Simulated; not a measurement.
# C8H8O at 2 levels of theory: results, times and hardware

C8H8O (SMILES c1ccc2c(c1)COC2) has 17 atoms, and is taken here as neutral and with spin multiplicity 3, which need not be its ground state. A run at the BHLYP/pcseg-2 level (382 basis functions) needed 13 s, on one NVIDIA H100 GPU and 2 threads of an AMD EPYC 7R13 (Zen 3).

Neighbour distances: C–O 1.42 Å, C–C 1.38 to 1.49 Å, C–H 1.08 to 1.10 Å. Single points, run with an electronic-structure code. Settings: unrestricted. Each run used one NVIDIA H100 GPU and 2 threads of an AMD EPYC 7R13 (Zen 3).

| Method | Basis | Energy (hartree) | Wall time | Notes |
| --- | --- | --- | --- | --- |
| SVWN5 | aug-cc-pVDZ (279 functions) | −381.37430 | 19 s |  |
| BHLYP | pcseg-2 (382 functions) | −384.62830 | 13 s | density fitting |

No cost ratio is given, since the runs differ in settings. A busy host probably lengthened the run of BHLYP/pcseg-2.

The BHLYP/pcseg-2 run was launched with `dft run in.yaml --threads 2 --pin off --events-out ev --progress --plain --max-ram 32768MiB --backend cuda --devices 0, --max-vram 18GiB`.

Each time is the wall time of a single run on a host shared with other jobs, which makes it rough. Other jobs may have used the GPU too. The times of the program are those of a development build of December 2026. Unless noted, its times include a search for a lower state from other starts. The results hold for the settings shown, and need not be converged.
